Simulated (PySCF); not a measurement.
How long does MP2 take for SiH3S?

SiH3S has 5 atoms, and is taken here with a charge of −1 and with spin multiplicity 3, which need not be its ground state. A run at the MP2/ma-def2-TZVP level (100 basis functions) needed 3.2 s in PySCF, on 1 thread of an Intel Xeon Platinum 8488C (Sapphire Rapids). Every run below took under ten seconds.

Neighbour distances: Si–S 2.14 Å, Si–H 1.49 to 1.50 Å. Single points, run with PySCF 2.14.0 (with in-house routines). Settings: ma-def2-TZVP (100 functions); unrestricted. Each one ran with 1 thread of an Intel Xeon Platinum 8488C (Sapphire Rapids).

Method  Energy (hartree)  Correlation energy (hartree)  Wall time  Notes
HF      −688.18560        –                             1.1 s      density fitting
M06-2X  −689.40283        –                             8.8 s      density fitting
MP2     −688.45225        −0.26669                      3.2 s      10 frozen orbitals

No ratio to HF is drawn for M06-2X or MP2, since the runs differ in settings. The highest filled level lies above zero in at least one run, where the extra charge is then held only by the finite basis.

Each time is the wall time of a single run on a shared host, where other jobs can slow it. The results hold for the settings shown, and need not be converged.
